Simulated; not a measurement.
The cost of calculations on CoH

CoH has 2 atoms, and is taken here with a charge of +1 and with spin multiplicity 4, which need not be its ground state. A run at the CCSDT(Q)/def2-TZVPP level (78 basis functions) took 46 s, on one NVIDIA H100 GPU and 2 threads of an AMD EPYC 7R13 (Zen 3). Every run below took under a minute.

Neighbour distances: Co–H 1.52 Å. Single points, computed with an electronic-structure code. Settings: unrestricted.

Method    Basis                       Energy (hartree)  Correlation energy (hartree)  Wall time  Hardware                                            Notes
BLYP      def2-QZVPP (130 functions)  −1383.13020       –                             6.0 s      1 × NVIDIA H100 + 2 threads, AMD EPYC 7R13 (Zen 3)
PBE       def2-QZVPP (130 functions)  −1382.80832       –                             9.0 s      1 × NVIDIA H100 + 2 threads, AMD EPYC 7R13 (Zen 3)
B97M-V    def2-QZVPP (130 functions)  −1382.75639       –                             8.0 s      1 × NVIDIA H100 + 2 threads, AMD EPYC 7R13 (Zen 3)
r²SCAN    def2-QZVPP (130 functions)  −1383.03575       –                             7.5 s      1 × NVIDIA H100 + 2 threads, AMD EPYC 7R13 (Zen 3)
HF        def2-QZVPP (130 functions)  −1381.71909       –                             11 s       1 thread, AMD EPYC 7R13 (Zen 3)
B3LYP     def2-QZVPP (130 functions)  −1383.09531       –                             6.0 s      1 × NVIDIA H100 + 2 threads, AMD EPYC 7R13 (Zen 3)
PBE0      def2-QZVPP (130 functions)  −1382.82301       –                             3.1 s      1 × NVIDIA H100 + 2 threads, AMD EPYC 7R13 (Zen 3)
ωB97M-V   def2-QZVPP (130 functions)  −1382.97009       –                             4.8 s      1 × NVIDIA H100 + 2 threads, AMD EPYC 7R13 (Zen 3)
B2PLYP    def2-QZVPP (130 functions)  −1382.77238       –                             4.0 s      1 × NVIDIA H100 + 2 threads, AMD EPYC 7R13 (Zen 3)  9 frozen orbitals
RPA@PBE   def2-TZVPP (78 functions)   −1382.06594       −0.44340                      14 s       1 thread, AMD EPYC 7R13 (Zen 3)                     9 frozen orbitals
CCSD(T)   def2-QZVPP (130 functions)  −1381.99260       −0.27349                      22 s       1 × NVIDIA H100 + 2 threads, AMD EPYC 7R13 (Zen 3)  9 frozen orbitals
CCSDT(Q)  def2-TZVPP (78 functions)   −1381.94895       −0.25928                      46 s       1 × NVIDIA H100 + 2 threads, AMD EPYC 7R13 (Zen 3)  9 frozen orbitals

No ratio to PBE/def2-QZVPP is drawn for the higher levels, because of different hardware or settings or searches for a lower state. The T1 diagnostic reaches 0.060, so coupled cluster is less dependable here than usual.

The CCSDT(Q)/def2-TZVPP run was launched with:
    dft run in.yaml --threads 2 --pin off --events-out ev --progress --plain --max-ram 24576MiB --backend cuda --devices 0, --max-vram 18GiB

Each time is the wall time of a single run on a host shared with other jobs, which makes it rough. Other jobs may have used the GPU too. The times of the program are those of a development build of December 2026. Unless noted, its times include a search for a lower state from other starts. Results belong to these settings; their convergence is not shown here.
